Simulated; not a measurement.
# C3H7AlO at 8 levels of theory: results, times and hardware

C3H7AlO has 12 atoms, and is taken here as neutral and with spin multiplicity 1. A run at the CCSD(T)/def2-TZVPP level (264 basis functions) finished in 2.4 min, on 4 threads of an Arm Neoverse V1.

Neighbour distances include: Al–O 1.99 Å, Al–C 1.93 to 2.43 Å, C–O 1.55 Å, C–C 1.52 to 1.56 Å. Single points, run with an electronic-structure code. Each run used 4 threads of an Arm Neoverse V1.

| Method | Basis | Energy (hartree) | Correlation energy (hartree) | HOMO–LUMO gap (eV) | Dipole (D) | Wall time | Notes |
| --- | --- | --- | --- | --- | --- | --- | --- |
| PBE-D4 | def2-TZVPP (264 functions) | −435.85453 | – | 4.30 | 1.48 | 2.7 s | also forces |
| r²SCAN-D4 | def2-TZVPP (264 functions) | −436.09244 | – | 4.93 | 1.47 | 4.9 s | also forces |
| B3LYP-D4 | def2-TZVPP (264 functions) | −436.26785 | – | 5.89 | 1.43 | 4.7 s | also forces |
| PBE0-D4 | def2-TZVPP (264 functions) | −435.89387 | – | 6.33 | – | 3.0 s |  |
| ωB97X-V | def2-TZVPP (264 functions) | −436.12990 | – | 10.55 | – | 8.5 s |  |
| B2PLYP | def2-TZVPP (264 functions) | −435.94705 | – | – | – | 6.0 s | 9 frozen orbitals |
| MP2 | def2-QZVPP (508 functions) | −435.39918 | −0.89261 | – | – | 24 s | 9 frozen orbitals |
| CCSD(T) | def2-TZVPP (264 functions) | −435.40011 | −0.90951 | – | – | 2.4 min | 9 frozen orbitals |

With matching settings and hardware, r²SCAN-D4/def2-TZVPP took about 1.8 times as long as PBE-D4/def2-TZVPP, and B3LYP-D4/def2-TZVPP about 1.7 times. No ratio to PBE-D4/def2-TZVPP is drawn for the other higher levels, since the runs differ in settings.

The CCSD(T)/def2-TZVPP run was launched with `dft run in.yaml --threads 4 --pin off --events-out ev --progress --plain --max-ram 10444MiB`.

Each time is the wall time of a single run on a shared host, where other jobs can slow it. The times of the program are those of a development build of December 2026. Unless noted, its times include a search for a lower state from other starts. Results belong to these settings; their convergence is not shown here.
